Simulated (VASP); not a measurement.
# Li2VO2F3 at 3 levels of theory: results, times and hardware

The system is a periodic cell of composition Li2VO2F3. A run at the r²SCAN level (32 atoms, 3×4×3 k mesh) took 28 min in VASP, with 4 MPI ranks on an AMD EPYC 9R14 (Zen 4).

Cell: 32 atoms, space group Pnma, edges of 7.167, 5.399 and 9.461 Å, angles of 90°, 11.44 Å³ per atom. Single points with forces, stress and field gradients, computed with VASP 6.6.1. Settings: a 3×4×3 k mesh; no spin polarisation.

| Method | Basis | Gap (eV) | Pressure (GPa) | Largest force (eV/Å) | Wall time | Hardware |
| --- | --- | --- | --- | --- | --- | --- |
| PBE | PAW (F, Li_sv, O, V_sv), 650 eV | 2.28 | −2.5 | 0.679 | 3.2 min | 1 × NVIDIA H100 + 4 MPI ranks, AMD EPYC 7R13 (Zen 3) |
| revPBE-D4 | PAW (F, Li_sv, O, V_sv), 650 eV | 2.31 | −2.7 | 0.809 | 6.1 min | 4 MPI ranks, Intel Xeon Platinum 8488C (Sapphire Rapids) |
| r²SCAN | PAW (F, Li_sv, O, V_sv), 720 eV | 2.57 | −6.3 | 1.015 | 28 min | 4 MPI ranks, AMD EPYC 9R14 (Zen 4) |

No ratio to PBE is drawn for r²SCAN, since the runs differ in hardware and settings. The forces show that the atoms are well away from equilibrium. The time of r²SCAN includes a first step with PBE, which took 8.0 min. A busy host probably lengthened the run of PBE.

Each step of the r²SCAN run was launched with `mpirun -np 4 vasp_std > vasp.out`.

Each time is the wall time of a single run on a host shared with other jobs, which makes it rough. Other jobs may have used the GPU too. Gaps are read on the k mesh, which can miss the band edges. The results hold for the settings shown, and need not be converged.
